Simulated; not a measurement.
# CH5AlGaN at 2 levels of theory: results, times and hardware

CH5AlGaN (SMILES [NH2][Al]1[CH2][GaH]1) has 9 atoms, and is taken here as neutral and with spin multiplicity 1. A run at the CCSD(T)/def2-SVP level (103 basis functions) took 13 s, on 2 threads of an Intel Xeon at 2.5 GHz (Skylake/Cascade Lake). Every run below took under a minute.

Neighbour distances include: Ga–Al 2.44 Å, Ga–C 2.12 Å, Al–N 1.79 Å, Al–C 1.94 Å. Single points, run with an electronic-structure code. Each one ran with 2 threads of an Intel Xeon at 2.5 GHz (Skylake/Cascade Lake).
- MP2 (def2-TZVPP, 222 functions; 16 frozen orbitals): 12 s; energy −2261.09894 hartree, correlation energy −0.69063 hartree
- CCSD(T) (def2-SVP, 103 functions; 16 frozen orbitals): 13 s; energy −2260.59682 hartree, correlation energy −0.63423 hartree

No cost ratio is given, since the runs differ in settings.

The CCSD(T)/def2-SVP run was launched with `dft run input.yaml --threads 2 --pin off --max-ram 4350MiB --events-out events.jsonl --progress --plain --runs-dir runs`.

Each time is the wall time of a single run on a shared host, where other jobs can slow it. The times of the program are those of a development build of December 2026. Unless noted, its times include a search for a lower state from other starts. The results hold for the settings shown, and need not be converged.
